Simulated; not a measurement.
# CH7NSiZn at 2 levels of theory: results, times and hardware

CH7NSiZn has 11 atoms, and is taken here with a charge of +1 and with spin multiplicity 2. A run at the PBE0-DH/def2-SVP level (112 basis functions) needed 13 s, on 4 threads of an Intel Xeon at 2.5 GHz.

Neighbour distances include: Zn–Si 2.41 Å, Zn–N 1.84 Å, Si–C 1.89 Å, Si–H 1.49 to 1.52 Å. The geometry need not be a minimum. Single point with forces, run with an electronic-structure code. Settings: 6-31G* (94 functions); unrestricted; density fitting. ωB97M-V took 16 s on 4 threads of an Intel Xeon at 2.5 GHz. Result: energy −2165.12571 hartree.

Another geometry was used too. Neighbour distances include: Zn–Si 2.21 Å, Zn–N 1.84 Å, Si–C 1.90 Å, Si–H 1.27 to 1.70 Å. The geometry need not be a minimum. Single point, run with an electronic-structure code. Settings: def2-SVP (112 functions); unrestricted. PBE0-DH (12 frozen orbitals) took 13 s on 4 threads of an Intel Xeon at 2.5 GHz. Result: energy −2164.52812 hartree.

The PBE0-DH/def2-SVP run was launched with `dft run in.yaml --threads 4 --pin off --events-out ev --progress --plain --max-ram 10444MiB`.

Times are wall-clock times, each measured once on a host shared with other jobs, which makes it rough. The times of the program are those of a development build of December 2026. Unless noted, its times include a search for a lower state from other starts. The results hold for the settings shown, and need not be converged.
